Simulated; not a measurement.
# What r²SCAN and CCSD(T) cost for AlHSO

AlHSO (SMILES [OH][Al+][S-]) has 4 atoms, and is taken here as neutral and with spin multiplicity 3, which need not be its ground state. A run at the CCSD(T)/def2-TZVPP level (129 basis functions) needed 41 s, on 1 thread of an Arm Neoverse V2. Every run below took under five minutes.

Neighbour distances: Al–S 2.26 Å, Al–O 1.64 Å, O–H 0.95 Å. Single points, computed with an electronic-structure code. Settings: unrestricted. Each one ran with 1 thread of an Arm Neoverse V2.
- r²SCAN-D4 (def2-SVP, 55 functions; no search from other starts): 2.7 s; energy −716.10541 hartree
- HF (STO-3G, 24 functions): 0.22 s; energy −706.56820 hartree

No ratio is drawn from the two times, since the runs differ in settings.

Neighbour distances at the start: Al–S 2.26 Å, Al–O 1.64 Å, O–H 0.95 Å. Geometry optimisation, run with an electronic-structure code. Settings: def2-TZVP (111 functions); unrestricted. PBE0 took 2.3 min on 1 thread of an Arm Neoverse V1. Result: energy −716.18180 hartree, dipole 0.37 D.

Another geometry was used too. Neighbour distances: Al–S 2.24 Å, Al–O 1.72 Å, O–H 0.97 Å. Single point, run with an electronic-structure code. Settings: def2-TZVPP (129 functions); unrestricted. CCSD(T) (11 frozen orbitals) took 41 s on 1 thread of an Arm Neoverse V2. Result: energy −715.47931 hartree, correlation energy −0.47885 hartree.

The CCSD(T)/def2-TZVPP run was launched with `dft run input.yaml --threads 1 --pin off --max-ram 2610MiB --events-out events.jsonl --progress --plain --runs-dir runs`.

Times are wall-clock times, each measured once on a shared host, where other jobs can slow it. The times of the program are those of a development build of December 2026. Unless noted, its times include a search for a lower state from other starts. The results hold for the settings shown, and need not be converged.
